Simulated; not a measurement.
# CH4SSi at 6 levels of theory: results, times and hardware

CH4SSi has 7 atoms, and is taken here as neutral and with spin multiplicity 1. A run at the CCSD(T)/def2-TZVPP level (171 basis functions) took 30 s, on 2 threads of an Arm Neoverse V1. Every run below took under a minute.

Neighbour distances include: Si–S 2.11 Å, C–S 1.67 Å, S–H 1.35 Å, Si–H 1.52 Å. Single points, computed with an electronic-structure code. Settings: def2-TZVPP (171 functions). Each run used 2 threads of an Arm Neoverse V1.
- PBE-D4: 1.8 s; energy −727.73260 hartree
- r²SCAN-D4: 4.2 s; energy −728.01719 hartree
- B3LYP-D4: 2.8 s; energy −728.14545 hartree
- PBE0-D4: 2.5 s; energy −727.78602 hartree, HOMO–LUMO gap 2.93 eV
- ωB97M-V: 8.5 s; energy −728.01679 hartree
- CCSD(T) (11 frozen orbitals): 30 s; energy −727.07636 hartree, correlation energy −0.54609 hartree

On like hardware and at like settings, r²SCAN-D4 took about 2.3 times as long as PBE-D4, ωB97M-V about 4.7 times and CCSD(T) about 17 times.

The CCSD(T) run was launched with `dft run in.yaml --threads 2 --pin off --events-out ev --progress --plain --max-ram 4352MiB`.

Times are wall-clock times, each measured once on a host shared with other jobs, which makes it rough. The times of the program are those of a development build of December 2026. Unless noted, its times include a search for a lower state from other starts. Results belong to these settings; their convergence is not shown here.
